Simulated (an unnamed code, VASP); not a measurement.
# What r²SCAN cost for SiSe2

The system is a crystal of composition SiSe2. A relaxation of cell and atoms at the r²SCAN level (12 atoms, 6×6×6 k mesh) needed 6.0 min in the unnamed code, on 2 threads of an Arm Neoverse V2.

Starting cell: 12 atoms, space group I4/mmm, edges of 9.365 Å, angles of 98.8°, 98.8° and 133.9°, 45.39 Å³ per atom. Relaxation of cell and atoms, run with the unnamed code. Settings: plane waves to 500 eV with PAW; a 6×6×6 k mesh; no spin polarisation. r²SCAN took 6.0 min on 2 threads of an Arm Neoverse V2. Result: relaxed volume 45.66 Å³/atom, no gap.

Another cell: 12 atoms, space group I4/mmm, edges of 9.326 Å, angles of 98.7°, 98.7° and 134.2°, 44.63 Å³ per atom. Single point with forces, stress and fields on a grid, run with VASP 6.6.1. Settings: plane waves to 500 eV with PAW (Se, Si); a 4×4×4 k mesh; no spin polarisation; LDA, with 1 MPI rank on an AMD EPYC 7R13 (Zen 3). Result: no gap, pressure 0.2 GPa, largest force 0.017 eV/Å.

A busy host probably lengthened the run of LDA.

The r²SCAN run was launched with `dft run input.yaml --threads 2 --pin off --max-ram 5120MiB --backend cpu --events-out ev --progress --plain --runs-dir out`.

Each time is the wall time of a single run on a host shared with other jobs, which makes it rough. The times of the unnamed code are those of a development build of December 2026. Results belong to these settings; their convergence is not shown here.
